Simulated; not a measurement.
# WGe48H16F6 at 4 levels of theory: results, times and hardware

The system is a slab of composition WGe48H16F6. A run at the HSE06-D3(BJ) level (71 atoms, 1×1×1 k mesh) finished in 20 s, on one NVIDIA H100 GPU and 4 threads of an AMD EPYC 7R13 (Zen 3).

Cell: 71 atoms, edges of 11.316, 11.316 and 23.742 Å, angles of 90°. Single points, computed with an electronic-structure code. Settings: a 1×1×1 k mesh; no spin polarisation. Hardware for each run: one NVIDIA H100 GPU and 4 threads of an AMD EPYC 7R13 (Zen 3).

| Method | Basis | Gap (eV) | Largest force (eV/Å) | Wall time | Notes |
| --- | --- | --- | --- | --- | --- |
| LDA | PAW, 420 eV | 0.39 | 0.916 | 3.1 s | also forces |
| PBE | PAW, 420 eV | 0.42 | 0.257 | 3.9 s | also forces |
| r²SCAN | PAW, 500 eV | 0.49 | 0.654 | 7.5 s | also forces |
| HSE06-D3(BJ) | PAW, 420 eV | 0.80 | – | 20 s |  |

No ratio to PBE is drawn for r²SCAN or HSE06-D3(BJ), since the runs differ in settings. The gap is 0.38 eV wider with HSE06-D3(BJ) than with PBE.

Each time is the wall time of a single run on a host shared with other jobs, which makes it rough. Other jobs may have used the GPU too. The times of the program are those of a development build of December 2026. Gaps lie between the cell's highest filled and lowest empty level on the k mesh. Results belong to these settings; their convergence is not shown here.
